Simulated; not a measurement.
# What PBE and CCSD(T) cost for C4H7NO

C4H7NO (SMILES C=COC(=C)N) has 13 atoms, and is taken here as neutral and with spin multiplicity 1. A run at the CCSD(T)/def2-TZVPP level (284 basis functions) took 6.2 min, on 4 threads of an Arm Neoverse V1. Every run below took under ten minutes.

Neighbour distances include: C–O 1.36 to 1.37 Å, C–N 1.38 Å, C–C 1.32 to 1.33 Å, N–H 1.01 Å. Single points, run with an electronic-structure code. Each one ran with 4 threads of an Arm Neoverse V1.

| Method | Basis | Energy (hartree) | Correlation energy (hartree) | HOMO–LUMO gap (eV) | Dipole (D) | Wall time | Notes |
| --- | --- | --- | --- | --- | --- | --- | --- |
| PBE-D4 | def2-TZVPP (284 functions) | −286.33328 | – | 4.54 | 2.12 | 3.1 s | also forces |
| r²SCAN-D4 | def2-TZVPP (284 functions) | −286.51570 | – | 4.98 | 2.14 | 6.0 s | also forces |
| PBE0-D4 | def2-TZVPP (284 functions) | −286.34814 | – | 6.70 | – | 3.4 s |  |
| ωB97M-V | def2-TZVPP (284 functions) | −286.56020 | – | 10.80 | 2.08 | 14 s | also forces |
| ωB97X-V | def2-TZVPP (284 functions) | −286.58442 | – | 11.20 | – | 9.0 s |  |
| B2PLYP | def2-TZVPP (284 functions) | −286.44064 | – | – | – | 7.5 s | 6 frozen orbitals |
| MP2 | def2-QZVPP (552 functions) | −286.09588 | −1.16262 | – | – | 36 s | 6 frozen orbitals |
| CCSD(T) | def2-TZVPP (284 functions) | −286.09356 | −1.17328 | – | – | 6.2 min | 6 frozen orbitals |

At the same numerical settings on the same kind of machine, r²SCAN-D4/def2-TZVPP took about 2.0 times as long as PBE-D4/def2-TZVPP, and ωB97M-V/def2-TZVPP about 4.4 times. No ratio to PBE-D4/def2-TZVPP is drawn for the other higher levels, since the runs differ in settings.

The CCSD(T)/def2-TZVPP run was launched with `dft run in.yaml --threads 4 --pin off --events-out ev --progress --plain --max-ram 10444MiB`.

Times are wall-clock times, each measured once on a host shared with other jobs, which makes it rough. The times of the program are those of a development build of December 2026. Unless noted, its times include a search for a lower state from other starts. The results hold for the settings shown, and need not be converged.
